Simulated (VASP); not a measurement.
# Pb16TeO15 at 2 levels of theory: results, times and hardware

The system is a supercell of composition Pb16TeO15. A run at the r²SCAN level (32 atoms, 3×3×3 k mesh) finished in 3.6 h in VASP, with 1 MPI rank on an Intel Xeon.

Cell: 32 atoms, edges of 9.352 Å, angles of 101.9°, 108.1° and 118.9°, 19.22 Å³ per atom. Single points with forces and stress, run with VASP 6.6.1. Settings: a 3×3×3 k mesh; no spin polarisation.
- PBE (plane waves to 520 eV with PAW (O, Pb_d, Te)): 30 min with 1 MPI rank on an Intel Xeon 6975P-C (Granite Rapids); gap 1.24 eV, pressure 5.5 GPa, largest force 0.050 eV/Å
- r²SCAN (plane waves to 580 eV with PAW (O, Pb_d, Te); also field gradients): 3.6 h with 1 MPI rank on an Intel Xeon; gap 1.55 eV, pressure 2.8 GPa, largest force 0.343 eV/Å

No ratio is drawn from the two times, since the runs differ in hardware and settings. The time of r²SCAN includes a first step with PBE, which took 58 min.

Each step of the r²SCAN run was launched with `mpirun -np 1 vasp_std > vasp.out`.

Times are wall-clock times, each measured once on a host shared with other jobs, which makes it rough. Gaps lie between the cell's highest filled and lowest empty level on the k mesh. Results belong to these settings; their convergence is not shown here.
